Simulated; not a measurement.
# How long does r²SCAN take for InGaO2?

The system is a crystal of composition InGaO2. A run at the r²SCAN level (16 atoms, 6×6×4 k mesh) needed 98 s, on 1 thread of an AMD EPYC 7R43 (Zen 3).

Cell: 16 atoms, space group P4_12_12, edges of 5.732, 5.732 and 8.387 Å, angles of 90°, 17.23 Å³ per atom. Single points with forces and stress, run with an electronic-structure code. Settings: no spin polarisation. Each one ran with 1 thread of an AMD EPYC 7R43 (Zen 3).

| Method | Basis | k mesh | Gap (eV) | Pressure (GPa) | Largest force (eV/Å) | Wall time |
| --- | --- | --- | --- | --- | --- | --- |
| PBE | PAW, 420 eV | 2×2×2 | 1.93 | −0.1 | 0.020 | 5.5 s |
| r²SCAN | PAW, 500 eV | 6×6×4 | 1.83 | −4.1 | 0.308 | 98 s |

No ratio is drawn from the two times, since the runs differ in settings.

The r²SCAN run was launched with `dft run input.yaml --threads 1 --pin off --max-ram 2560MiB --backend cpu --events-out ev --progress --plain --runs-dir out`.

Times are wall-clock times, each measured once on a host shared with other jobs, which makes it rough. The times of the program are those of a development build of December 2026. Gaps are read on the k mesh, which can miss the band edges. The results hold for the settings shown, and need not be converged.
